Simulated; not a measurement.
# What PBE0 and CCSD(T) cost for InSiH5O

InSiH5O has 8 atoms, and is taken here as neutral and with spin multiplicity 1. A run at the CCSD(T)/def2-TZVP level (148 basis functions) needed 44 s, on 1 thread of an Intel Xeon Platinum 8259CL (Cascade Lake).

Neighbour distances: Si–O 1.67 Å, In–H 1.93 Å, Si–H 1.49 Å, O–H 0.98 Å. No bond of normal length joins InH and SiH4O, which come within 1.71 Å. Single points, run with an electronic-structure code. Settings: core potential. Each one ran with 1 thread of an Intel Xeon Platinum 8259CL (Cascade Lake).

| Method | Basis | Energy (hartree) | Correlation energy (hartree) | HOMO–LUMO gap (eV) | Dipole (D) | Wall time | Notes |
| --- | --- | --- | --- | --- | --- | --- | --- |
| PBE0 | def2-TZVPD (184 functions) | −557.71248 | – | 4.22 | 0.74 | 9.3 s | also forces |
| CCSD(T) | def2-TZVP (148 functions) | −556.67832 | −0.69047 | – | – | 44 s | 10 frozen orbitals |

No cost ratio is given, since the runs differ in settings.

The CCSD(T)/def2-TZVP run was launched with `dft run input.yaml --threads 1 --pin off --max-ram 2610MiB --events-out events.jsonl --progress --plain --runs-dir runs`.

Times are wall-clock times, each measured once on a host shared with other jobs, which makes it rough. The times of the program are those of a development build of December 2026. Unless noted, its times include a search for a lower state from other starts. The results hold for the settings shown, and need not be converged.
